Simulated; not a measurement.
# How long does r²SCAN take for BSnSiH3?

BSnSiH3 (SMILES B[Si]#[SnH]) has 6 atoms, and is taken here as neutral and with spin multiplicity 1. A run at the r²SCAN-D4/def2-SVP level (73 basis functions) needed 1.2 s, on 2 threads of an Arm Neoverse V1. Every run below took under ten seconds.

Neighbour distances: Sn–Si 2.46 Å, B–Si 1.88 Å, Sn–H 1.82 Å, B–H 1.17 to 1.18 Å. Single points, computed with an electronic-structure code. Each one ran with 2 threads of an Arm Neoverse V1.

| Method | Basis | Energy (hartree) | Wall time | Notes |
| --- | --- | --- | --- | --- |
| r²SCAN-D4 | def2-SVP (73 functions) | −530.26998 | 1.2 s | no search from other starts; core potential |
| HF | STO-3G (44 functions) | −6274.85785 | 0.34 s |  |

No cost ratio is given, since the runs differ in settings.

The r²SCAN-D4/def2-SVP run was launched with `dft run input.yaml --threads 2 --pin off --max-ram 4350MiB --events-out events.jsonl --progress --plain --runs-dir runs`.

Times are wall-clock times, each measured once on a host shared with other jobs, which makes it rough. The times of the program are those of a development build of December 2026. Unless noted, its times include a search for a lower state from other starts. The results hold for the settings shown, and need not be converged.
